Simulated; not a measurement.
# GeH3SF3 at 2 levels of theory: results, times and hardware

GeH3SF3 has 8 atoms, and is taken here as neutral and with spin multiplicity 1. A geometry optimisation at the B3LYP-D4/def2-SVP level (107 basis functions) finished in 76 s, on 2 threads of an Arm Neoverse V1. Every run below took under five minutes.

Neighbour distances at the start: Ge–F 1.72 Å, Ge–H 1.51 Å, S–H 1.35 to 1.36 Å. No bond of normal length joins GeHF3 and H2S, which come within 1.93 Å. Geometry optimisation, computed with an electronic-structure code. Settings: def2-SVP (107 functions). B3LYP-D4 took 76 s on 2 threads of an Arm Neoverse V1. Result: energy −2776.07903 hartree, dipole 1.89 D.

Neighbour distances at the start: Ge–F 1.71 to 1.74 Å, Ge–H 1.54 Å, S–H 1.36 to 1.39 Å. No bond of normal length joins GeHF3 and H2S, which come within 2.13 Å. Geometry optimisation, run with an electronic-structure code. Settings: def2-SVP (107 functions). PBE-D4 took 14 s on 2 threads of an Arm Neoverse V2. Result: energy −2775.23621 hartree, dipole 3.13 D.

The B3LYP-D4 run was launched with `dft run input.yaml --threads 2 --pin off --max-ram 3072MiB --backend cpu --events-out ev --progress --plain --runs-dir out`.

Each time is the wall time of a single run on a shared host, where other jobs can slow it. The times of the program are those of a development build of December 2026. Unless noted, its times include a search for a lower state from other starts. The results hold for the settings shown, and need not be converged.
